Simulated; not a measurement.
How long does CAM-B3LYP take for SnNH5Cl2?

SnNH5Cl2 has 9 atoms, and is taken here as neutral and with spin multiplicity 1. A geometry optimisation at the CAM-B3LYP-D4/def2-SVP level (101 basis functions) needed 82 s, on 4 threads of an Arm Neoverse V1.

Neighbour distances at the start include: Sn–Cl 2.34 to 2.35 Å, Sn–N 2.07 Å, Sn–H 1.69 Å, N–H 1.02 Å. No bond of normal length joins SnNH3Cl2 and H2, which come within 2.27 Å. Geometry optimisation, computed with an electronic-structure code. Settings: def2-SVP (101 functions); core potential. CAM-B3LYP-D4 took 82 s on 4 threads of an Arm Neoverse V1. Result: energy −1192.15849 hartree, dipole 1.60 D.

Another geometry was used too. Neighbour distances include: Sn–Cl 2.37 Å, Sn–N 2.05 Å, Sn–H 1.72 Å, N–H 1.03 Å. No bond of normal length joins SnNH3Cl2 and H2, which come within 3.64 Å. Single point with forces, computed with an electronic-structure code. Settings: def2-SVPD (146 functions); core potential. PBE-D4 took 5.1 s on 1 thread of an Arm Neoverse V2. Result: energy −1191.74622 hartree, dipole 3.71 D.

The CAM-B3LYP-D4/def2-SVP run was launched with:
    dft run input.yaml --threads 4 --pin off --max-ram 5120MiB --backend cpu --events-out ev --progress --plain --runs-dir out

Each time is the wall time of a single run on a shared host, where other jobs can slow it. The times of the program are those of a development build of December 2026. Unless noted, its times include a search for a lower state from other starts. Results belong to these settings; their convergence is not shown here.
